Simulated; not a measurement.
# How long does CCSD(T) take for BSiNH3?

BSiNH3 has 6 atoms, and is taken here as neutral and with spin multiplicity 2. A run at the CCSD(T)/def2-TZVPP level (146 basis functions) took 16 s, on 2 threads of an Arm Neoverse V2.

Neighbour distances include: Si–N 1.78 Å, B–Si 1.95 Å, B–N 1.36 Å, Si–H 1.48 Å. Single points, run with an electronic-structure code. Settings: def2-TZVPP (146 functions); unrestricted. Each one ran with 2 threads of an Arm Neoverse V2.
- PBE-D4: 1.9 s; energy −370.61041 hartree
- r²SCAN-D4: 4.7 s; energy −370.79328 hartree
- B3LYP-D4: 2.3 s; energy −370.89646 hartree
- PBE0-D4: 2.6 s; energy −370.64448 hartree
- ωB97M-V: 8.0 s; energy −370.80608 hartree
- CCSD(T) (7 frozen orbitals): 16 s; energy −370.23648 hartree, correlation energy −0.44704 hartree

No ratio to PBE-D4 is drawn for the higher levels, because of different settings or searches for a lower state.

The CCSD(T) run was launched with `dft run in.yaml --threads 2 --pin off --events-out ev --progress --plain --max-ram 4352MiB`.

Each time is the wall time of a single run on a host shared with other jobs, which makes it rough. The program was a development build of December 2026, and later builds may differ in speed. Unless noted, its times include a search for a lower state from other starts. The results hold for the settings shown, and need not be converged.
